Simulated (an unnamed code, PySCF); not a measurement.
# How long does CCSD(T) take for C5H14N?

C5H14N (SMILES CC(C)[NH+](C)C) has 20 atoms, and is taken here with a charge of +1 and with spin multiplicity 1. A run at the CCSD(T)/def2-SVP level (154 basis functions) finished in 35 s in the unnamed code, on 4 threads of an Arm Neoverse V2.

Neighbour distances: C–N 1.50 to 1.55 Å, C–C 1.52 Å, N–H 1.03 Å, C–H 1.10 Å. Single points, run with the unnamed code. Each one ran with 4 threads of an Arm Neoverse V2.
- MP2 (def2-TZVPP, 382 functions; 6 frozen orbitals): 10 s; energy −252.91848 hartree, correlation energy −1.09627 hartree
- CCSD(T) (def2-SVP, 154 functions; 6 frozen orbitals): 35 s; energy −252.55917 hartree, correlation energy −1.01158 hartree

No ratio is drawn from the two times, since the runs differ in settings.

Another geometry was used too. Neighbour distances: C–N 1.49 to 1.53 Å, C–C 1.51 to 1.52 Å, N–H 1.03 Å, C–H 1.10 Å. Single points, computed with PySCF 2.14.0 (with in-house routines). Settings: density fitting. Each run used 1 thread of an Arm Neoverse V2.
- LDA (aug-cc-pVDZ, 264 functions): energy −251.14611 hartree, HOMO–LUMO gap 7.67 eV
- ωB97X-D3(BJ) (def2-TZVP, 270 functions; continuum solvent, ethanol): energy −253.80847 hartree, HOMO–LUMO gap 15.13 eV

Another geometry was used too. Neighbour distances: C–N 1.47 to 1.52 Å, C–C 1.52 Å, N–H 1.03 Å, C–H 1.09 Å. Single point, computed with the unnamed code. Settings: def2-SVP (154 functions); no search from other starts. r²SCAN-D4 took 2.0 s on 4 threads of an Arm Neoverse V2. Result: energy −253.13220 hartree.

The CCSD(T)/def2-SVP run was launched with `dft run input.yaml --threads 4 --pin off --max-ram 7830MiB --events-out events.jsonl --progress --plain --runs-dir runs`.

Each time is the wall time of a single run on a shared host, where other jobs can slow it. The unnamed code was a development build of December 2026, and later builds may differ in speed. Unless noted, its times include a search for a lower state from other starts. Results belong to these settings; their convergence is not shown here.
